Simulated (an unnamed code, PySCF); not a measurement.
What LDA and CCSD(T) cost for C3H8SSi

C3H8SSi (SMILES CS[SiH]1CC1) has 13 atoms, and is taken here as neutral and with spin multiplicity 1. A run at the CCSD(T)/def2-TZVPP level (289 basis functions) finished in 3.0 min in the unnamed code, on 4 threads of an Arm Neoverse V2.

Neighbour distances include: Si–S 2.11 Å, C–S 1.82 Å, Si–C 1.84 to 1.85 Å, C–C 1.55 Å. Single points, computed with the unnamed code. Each one ran with 4 threads of an Arm Neoverse V2.

Method     Basis                       Energy (hartree)  Correlation energy (hartree)  HOMO–LUMO gap (eV)  Dipole (D)  Wall time  Notes
LDA        def2-TZVPP (289 functions)  −803.21233        –                             4.54                –           1.3 s
BLYP-D4    def2-TZVPP (289 functions)  −806.81727        –                             4.58                –           2.1 s
B97M-V     def2-TZVPP (289 functions)  −806.70586        –                             5.07                –           11 s
r²SCAN-D4  def2-TZVPP (289 functions)  −806.75004        –                             5.11                1.39        5.5 s      also forces
BHLYP-D4   def2-TZVPP (289 functions)  −806.80415        –                             8.49                –           3.7 s
HSE06-D4   def2-TZVPP (289 functions)  −806.45488        –                             5.84                –           3.4 s
PBE0-D4    def2-TZVPP (289 functions)  −806.47703        –                             6.61                –           3.0 s
B2PLYP     def2-TZVPP (289 functions)  −806.50799        –                             –                   –           6.5 s      13 frozen orbitals
MP2        def2-QZVPP (551 functions)  −805.67321        −0.87401                      –                   –           24 s       13 frozen orbitals
RPA@PBE    def2-TZVPP (289 functions)  −806.11126        −1.39453                      –                   –           6.5 s      13 frozen orbitals
CCSD(T)    def2-TZVPP (289 functions)  −805.68668        −0.91322                      –                   –           3.0 min    13 frozen orbitals

On like hardware and at like settings, B2PLYP/def2-TZVPP took about 5.0 times as long as LDA/def2-TZVPP, RPA@PBE/def2-TZVPP about 5.0 times and CCSD(T)/def2-TZVPP about 140 times. No ratio to LDA/def2-TZVPP is drawn for r²SCAN-D4/def2-TZVPP or MP2/def2-QZVPP, since the runs differ in settings.

Another geometry was used too. Neighbour distances include: Si–S 2.14 Å, C–S 1.82 Å, Si–C 1.87 to 1.88 Å, C–C 1.54 Å. TDDFT calculations with polarisability, computed with PySCF 2.14.0 (with in-house routines). Settings: density fitting. Hardware for each run: 1 thread of an Intel Xeon Platinum 8488C (Sapphire Rapids).

Method  Basis                      Lowest singlet excitation (eV)  HOMO–LUMO gap (eV)  Notes
KT2     pcSseg-1 (139 functions)   4.93                            4.67                3 singlets and 5 triplets; Tamm–Dancoff
PBE0    def2-SVPD (175 functions)  5.30                            6.53                6 singlets and 2 triplets; also fields on a grid

The CCSD(T)/def2-TZVPP run was launched with:
    dft run in.yaml --threads 4 --pin off --events-out ev --progress --plain --max-ram 10444MiB

Times are wall-clock times, each measured once on a shared host, where other jobs can slow it. The unnamed code was a development build of December 2026, and later builds may differ in speed. Unless noted, its times include a search for a lower state from other starts. The results hold for the settings shown, and need not be converged.
